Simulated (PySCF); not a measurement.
# Timings for C5H13NSi: BP86 and CAM-B3LYP

C5H13NSi (SMILES C[Si](C)(C)N1CC1) has 20 atoms, and is taken here as neutral and with spin multiplicity 1. An NMR calculation at the CAM-B3LYP/pcSseg-1 level (191 basis functions) finished in 31 s in PySCF, on 1 thread of an Intel Xeon 6975P-C (Granite Rapids). Every run below took under a minute.

Neighbour distances include: Si–N 1.73 Å, Si–C 1.90 to 1.92 Å, C–N 1.43 Å, C–C 1.47 Å. NMR calculations, run with PySCF 2.14.0 (with in-house routines). Settings: pcSseg-1 (191 functions); density fitting. Each one ran with 1 thread of an Intel Xeon 6975P-C (Granite Rapids).

| Method | Mean C shielding (ppm) | Mean H shielding (ppm) | HOMO–LUMO gap (eV) | Wall time |
| --- | --- | --- | --- | --- |
| BP86 | 174.5 | 31.18 | 5.74 | 31 s |
| CAM-B3LYP | 178.0 | 31.27 | 9.89 | 31 s |

At the same numerical settings on the same kind of machine, CAM-B3LYP took about as long as BP86.

Each time is the wall time of a single run on a host shared with other jobs, which makes it rough. Results belong to these settings; their convergence is not shown here.
